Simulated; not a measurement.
# How long does PBE0 take for La2Sb?

The system is a crystal of composition La2Sb. A run at the PBE0 level (6 atoms, 6×6×6 k mesh) needed 4.4 min, on 8 threads of an Arm Neoverse V2.

Starting cell: 6 atoms, space group I4/mmm, edges of 9.623 Å, angles of 152.2°, 152.2° and 39.8°, 32.32 Å³ per atom. Relaxations of cell and atoms, computed with an electronic-structure code. Settings: no spin polarisation.

| Method | Basis | k mesh | Relaxed volume (Å³/atom) | Gap (eV) | Wall time | Hardware | Notes |
| --- | --- | --- | --- | --- | --- | --- | --- |
| PBE | PAW (an earlier set), 420 eV | 8×8×8 | 33.01 | none | 1.8 min | 2 threads, Intel Xeon Platinum 8259CL (Cascade Lake) |  |
| PBEsol | PAW (an earlier set), 420 eV | 8×8×8 | 31.39 | none | 2.1 min | 2 threads, Intel Xeon Platinum 8259CL (Cascade Lake) |  |
| r²SCAN | PAW (an earlier set), 500 eV | 8×8×8 | 33.09 | none | 3.6 min | 2 threads, Intel Xeon Platinum 8259CL (Cascade Lake) |  |
| r²SCAN | PAW, 500 eV | 12×12×12 | 33.03 | none | 21 min | 2 threads, Intel Xeon at 2.5 GHz (Skylake/Cascade Lake) | also fields on a grid |

No ratio to PBE is drawn for r²SCAN (8×8×8 mesh) or r²SCAN (12×12×12 mesh), since the runs differ in hardware or settings.

Another cell: 6 atoms, space group I4/mmm, edges of 9.633 Å, angles of 152.2°, 152.2° and 39.7°, 32.32 Å³ per atom. Single points with forces, stress and populations, run with an electronic-structure code. Settings: plane waves to 420 eV with PAW; a 6×6×6 k mesh; no spin polarisation. Hardware for each run: 8 threads of an Arm Neoverse V2.

| Method | Gap (eV) | Pressure (GPa) | Largest force (eV/Å) | Wall time | Notes |
| --- | --- | --- | --- | --- | --- |
| PBE | none | 1.0 | 0.024 | 3.9 s | also fields on a grid |
| PBE0 | none | 0.7 | 0.104 | 4.4 min | also DOS |

No ratio is drawn from the two times, since the runs differ in settings.

The PBE0 run was launched with `dft run input.yaml --threads 8 --pin off --max-ram 12288MiB --backend cpu --events-out ev --progress --plain --runs-dir out`.

Each time is the wall time of a single run on a host shared with other jobs, which makes it rough. The program was a development build of December 2026, and later builds may differ in speed. Results belong to these settings; their convergence is not shown here.
